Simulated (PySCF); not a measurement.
# C7H13N2O2: results and run times by method

C7H13N2O2 (SMILES OCCn1cc[n+](CCO)c1) has 24 atoms, and is taken here with a charge of +1 and with spin multiplicity 1. An NMR calculation at the B3LYP/pcSseg-1 level (252 basis functions) needed 79 s in PySCF, on 1 thread of an Intel Xeon at 2.3 GHz.

Neighbour distances include: C–O 1.41 Å, C–N 1.33 to 1.44 Å, C–C 1.36 to 1.54 Å, O–H 0.96 Å. NMR calculations, computed with PySCF 2.14.0 (with in-house routines). Settings: pcSseg-1 (252 functions); density fitting. Each one ran with 1 thread of an Intel Xeon at 2.3 GHz.

| Method | Mean C shielding (ppm) | Mean H shielding (ppm) | HOMO–LUMO gap (eV) | Wall time |
| --- | --- | --- | --- | --- |
| PBE | 91.8 | 26.94 | 4.60 | 1.8 min |
| B3LYP | 89.7 | 27.13 | 6.64 | 79 s |
| PBE0 | 95.9 | 27.01 | 7.12 | 79 s |

On like hardware and at like settings, PBE0 took about 0.73 times as long as PBE. A ratio under one can come from fewer iterations or a quieter host.

Times are wall-clock times, each measured once on a shared host, where other jobs can slow it. Results belong to these settings; their convergence is not shown here.
